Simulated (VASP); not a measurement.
# The cost of calculations on Ta2TeI6

The system is a crystal of composition Ta2TeI6 with a charge of −2 per cell. A run at the r²SCAN level (9 atoms, 3×3×3 k mesh) needed 5.8 min in VASP, with 1 MPI rank on an Intel Xeon. Every run below took under ten minutes.

Cell: 9 atoms, space group Fm-3m, edges of 7.817 Å, angles of 60°, 37.54 Å³ per atom. Single points, run with VASP 6.6.1. Settings: a 3×3×3 k mesh; no spin polarisation. Each run used 1 MPI rank on an Intel Xeon.
- RPBE (plane waves to 500 eV with PAW (I, Ta_pv, Te)): 94 s; no gap
- r²SCAN (plane waves to 550 eV with PAW (I, Ta_pv, Te)): 5.8 min; no gap

No ratio is drawn from the two times, since the runs differ in settings. The time of r²SCAN includes a first step with PBE, which took 84 s.

Each step of the r²SCAN run was launched with `mpirun -np 1 vasp_std > vasp.out`.

Times are wall-clock times, each measured once on a shared host, where other jobs can slow it. The results hold for the settings shown, and need not be converged.
